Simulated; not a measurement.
# Al2H4O4Cl: results and run times by method

Al2H4O4Cl has 11 atoms, and is taken here as neutral and with spin multiplicity 2. A run at the CCSD(T)/def2-TZVPP level (306 basis functions) took 30 s, on one NVIDIA H100 GPU and 4 threads of an AMD EPYC 7R13 (Zen 3).

Neighbour distances: Al–Cl 2.10 Å, Al–Al 2.60 Å, Al–O 1.69 to 2.01 Å, O–H 0.96 to 0.97 Å. The geometry need not be a minimum. Single points, run with an electronic-structure code. Settings: unrestricted.

| Method | Basis | Energy (hartree) | Correlation energy (hartree) | Wall time | Hardware | Notes |
| --- | --- | --- | --- | --- | --- | --- |
| BLYP-D4 | def2-TZVPP (306 functions) | −1248.81944 | – | 6.0 s | 1 × NVIDIA H100 + 4 threads, AMD EPYC 7R13 (Zen 3) |  |
| PBE-D4 | def2-TZVPP (306 functions) | −1248.07075 | – | 4.8 s | 1 × NVIDIA H100 + 4 threads, AMD EPYC 7R13 (Zen 3) |  |
| B97M-V | def2-TZVPP (306 functions) | −1248.51083 | – | 7.5 s | 1 × NVIDIA H100 + 4 threads, AMD EPYC 7R13 (Zen 3) |  |
| r²SCAN-D4 | def2-TZVPP (306 functions) | −1248.62891 | – | 6.5 s | 1 × NVIDIA H100 + 4 threads, AMD EPYC 7R13 (Zen 3) |  |
| HF | STO-3G (51 functions) | −1230.53671 | – | 1.0 s | 4 threads, AMD EPYC 7R13 (Zen 3) |  |
| B3LYP-D4 | def2-TZVPP (306 functions) | −1248.91775 | – | 4.6 s | 1 × NVIDIA H100 + 4 threads, AMD EPYC 7R13 (Zen 3) |  |
| PBE0-D4 | def2-TZVPP (306 functions) | −1248.15107 | – | 4.2 s | 1 × NVIDIA H100 + 4 threads, AMD EPYC 7R13 (Zen 3) |  |
| ωB97M-V | def2-TZVPP (306 functions) | −1248.70781 | – | 9.5 s | 1 × NVIDIA H100 + 4 threads, AMD EPYC 7R13 (Zen 3) |  |
| B2PLYP | def2-TZVPP (306 functions) | −1248.29902 | – | 6.5 s | 1 × NVIDIA H100 + 4 threads, AMD EPYC 7R13 (Zen 3) | 19 frozen orbitals |
| MP2 | def2-QZVPP (558 functions) | −1247.06543 | −1.40826 | 8.0 s | 1 × NVIDIA H100 + 4 threads, AMD EPYC 7R13 (Zen 3) | 19 frozen orbitals |
| RPA@PBE | def2-TZVPP (306 functions) | −1247.53451 | −2.01069 | 12 s | 1 × NVIDIA H100 + 4 threads, AMD EPYC 7R13 (Zen 3) | 19 frozen orbitals |
| CCSD(T) | def2-TZVPP (306 functions) | −1246.98516 | −1.37082 | 30 s | 1 × NVIDIA H100 + 4 threads, AMD EPYC 7R13 (Zen 3) | 19 frozen orbitals |

No ratio to PBE-D4/def2-TZVPP is drawn for the higher levels, because of different settings or searches for a lower state.

The CCSD(T)/def2-TZVPP run was launched with `dft run in.yaml --threads 4 --pin off --events-out ev --progress --plain --max-ram 66560MiB --backend cuda --devices 0, --max-vram 37GiB`.

Times are wall-clock times, each measured once on a shared host, where other jobs can slow it. Other jobs may have used the GPU too. The program was a development build of December 2026, and later builds may differ in speed. Unless noted, its times include a search for a lower state from other starts. The results hold for the settings shown, and need not be converged.
